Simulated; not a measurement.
# C5H7BrO2 at 2 levels of theory: results, times and hardware

C5H7BrO2 (SMILES CC(Br)=CCOC=O) has 15 atoms, and is taken here as neutral and with spin multiplicity 1. A run at the r²SCAN-D4/def2-SVP level (165 basis functions) took 2.4 s, on 4 threads of an Arm Neoverse V1.

Neighbour distances: C–Br 1.92 Å, C–O 1.20 to 1.44 Å, C–C 1.33 to 1.50 Å, C–H 1.08 to 1.10 Å. Single points, computed with an electronic-structure code. Each run used 4 threads of an Arm Neoverse V1.
- r²SCAN-D4 (def2-SVP, 165 functions; no search from other starts): 2.4 s; energy −2918.56695 hartree
- HF (STO-3G, 60 functions): 0.32 s; energy −2883.40483 hartree

No cost ratio is given, since the runs differ in settings.

The r²SCAN-D4/def2-SVP run was launched with `dft run input.yaml --threads 4 --pin off --max-ram 7830MiB --events-out events.jsonl --progress --plain --runs-dir runs`.

Times are wall-clock times, each measured once on a shared host, where other jobs can slow it. The program was a development build of December 2026, and later builds may differ in speed. Unless noted, its times include a search for a lower state from other starts. The results hold for the settings shown, and need not be converged.
